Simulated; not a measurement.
# CH4KNO: results and run times by method

CH4KNO has 8 atoms, and is taken here as neutral and with spin multiplicity 1. A run at the r²SCAN-D4/def2-SVP level (86 basis functions) needed 2.6 s, on 2 threads of an Intel Xeon at 2.5 GHz (Skylake/Cascade Lake). Every run below took under ten seconds.

Neighbour distances include: K–O 2.20 Å, K–N 2.60 Å, K–C 2.56 Å, C–O 1.26 Å. No bond of normal length joins CH2KNO, H and H, which come within 0.80 Å. Single points, run with an electronic-structure code. Hardware for each run: 2 threads of an Intel Xeon at 2.5 GHz (Skylake/Cascade Lake).

| Method | Basis | Energy (hartree) | Wall time | Notes |
| --- | --- | --- | --- | --- |
| r²SCAN-D4 | def2-SVP (86 functions) | −770.05912 | 2.6 s | no search from other starts |
| HF | STO-3G (32 functions) | −760.28191 | 0.39 s |  |

No ratio is drawn from the two times, since the runs differ in settings.

The r²SCAN-D4/def2-SVP run was launched with `dft run input.yaml --threads 2 --pin off --max-ram 4350MiB --events-out events.jsonl --progress --plain --runs-dir runs`.

Each time is the wall time of a single run on a shared host, where other jobs can slow it. The times of the program are those of a development build of December 2026. Unless noted, its times include a search for a lower state from other starts. The results hold for the settings shown, and need not be converged.
